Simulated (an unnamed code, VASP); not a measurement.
# How long does r²SCAN take for BaHfO3?

The system is a crystal of composition BaHfO3. A relaxation of cell and atoms at the r²SCAN+rVV10 level (10 atoms, 6×6×6 k mesh) finished in 35 min in VASP, with 1 MPI rank on an AMD EPYC (Zen 5).

Starting cell: 10 atoms, space group Pm-3m, edges of 5.880 Å, angles of 60°, 14.37 Å³ per atom. Relaxation of cell and atoms, run with VASP 6.6.1. Settings: plane waves to 660 eV with PAW (Ba_sv, Hf_pv, O); a 6×6×6 k mesh; no spin polarisation. r²SCAN+rVV10 took 35 min with 1 MPI rank on an AMD EPYC (Zen 5). Result: relaxed volume 14.40 Å³/atom, gap 4.12 eV.

The time of r²SCAN+rVV10 includes a first relaxation with PBE, which took 6.5 min.

Starting cell: 10 atoms, space group Fm-3m, edges of 5.897 Å, angles of 60°, 14.50 Å³ per atom. Relaxation of cell and atoms, run with the unnamed code. Settings: plane waves to 420 eV with PAW; a 4×4×4 k mesh; no spin polarisation; PBEsol. Result: relaxed volume 14.37 Å³/atom, gap 3.58 eV.

Each step of the r²SCAN+rVV10 run was launched with `mpirun -np 1 vasp_std > vasp.out`.

Times are wall-clock times, each measured once on a shared host, where other jobs can slow it. The unnamed code was a development build of December 2026. Gaps are read on the k mesh, which can miss the band edges. Results belong to these settings; their convergence is not shown here.
